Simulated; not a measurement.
# The cost of calculations on C3H4CaF2

C3H4CaF2 (SMILES [F][Ca-]123[CH2][CH]1[CH]2[F+]3) has 10 atoms, and is taken here as neutral and with spin multiplicity 1. A run at the CCSD(T)/def2-SVP level (114 basis functions) took 25 s, on 2 threads of an Arm Neoverse V1.

Neighbour distances include: Ca–F 1.97 to 2.36 Å, Ca–C 2.51 to 2.63 Å, C–F 1.44 Å, C–C 1.39 to 1.40 Å. Single points, run with an electronic-structure code. Each one ran with 2 threads of an Arm Neoverse V1.
- PBE0 (def2-SVPD, 165 functions; also forces): 7.5 s; energy −993.25619 hartree, HOMO–LUMO gap 4.57 eV, dipole 2.55 D
- MP2 (def2-TZVPP, 247 functions; 10 frozen orbitals): 8.4 s; energy −992.96000 hartree, correlation energy −1.21660 hartree
- CCSD(T) (def2-SVP, 114 functions; 10 frozen orbitals): 25 s; energy −992.25959 hartree, correlation energy −0.97676 hartree

No ratio to PBE0/def2-SVPD is drawn for MP2/def2-TZVPP or CCSD(T)/def2-SVP, since the runs differ in settings.

Another geometry was used too. Neighbour distances include: Ca–F 1.87 to 2.74 Å, Ca–C 2.35 to 3.10 Å, C–F 1.38 Å, C–C 1.33 to 1.45 Å. Single point, computed with an electronic-structure code. Settings: def2-SVP (114 functions); no search from other starts. r²SCAN-D4 took 3.3 s on 2 threads of an Arm Neoverse V1. Result: energy −993.52123 hartree.

The CCSD(T)/def2-SVP run was launched with `dft run input.yaml --threads 2 --pin off --max-ram 4350MiB --events-out events.jsonl --progress --plain --runs-dir runs`.

Each time is the wall time of a single run on a shared host, where other jobs can slow it. The program was a development build of December 2026, and later builds may differ in speed. Unless noted, its times include a search for a lower state from other starts. The results hold for the settings shown, and need not be converged.
